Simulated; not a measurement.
# How long does PBE0 take for C4H7NSSi?

C4H7NSSi (SMILES Nc1ccsc1[SiH3]) has 14 atoms, and is taken here as neutral and with spin multiplicity 3, which need not be its ground state. A run at the PBE0/def2-SVPD level (207 basis functions) needed 15 s, on 2 threads of an Intel Xeon Platinum 8488C (Sapphire Rapids). Every run below took under a minute.

Neighbour distances include: C–S 1.72 to 1.75 Å, Si–C 1.86 Å, C–N 1.39 Å, C–C 1.38 to 1.44 Å. Single point, run with an electronic-structure code. Settings: def2-SVPD (207 functions); unrestricted. PBE0 took 15 s on 2 threads of an Intel Xeon Platinum 8488C (Sapphire Rapids). Result: energy −898.08829 hartree.

Another geometry was used too. Neighbour distances include: C–S 1.72 to 1.74 Å, Si–C 1.87 Å, C–N 1.38 Å, C–C 1.35 to 1.42 Å. Single point, computed with an electronic-structure code. Settings: def2-SVP (141 functions); unrestricted; no search from other starts. r²SCAN-D4 took 7.5 s on 2 threads of an Intel Xeon Platinum 8488C (Sapphire Rapids). Result: energy −898.39969 hartree.

The PBE0/def2-SVPD run was launched with `dft run input.yaml --threads 2 --pin off --max-ram 5220MiB --events-out events.jsonl --progress --plain --runs-dir runs`.

Each time is the wall time of a single run on a shared host, where other jobs can slow it. The program was a development build of December 2026, and later builds may differ in speed. Unless noted, its times include a search for a lower state from other starts. The results hold for the settings shown, and need not be converged.
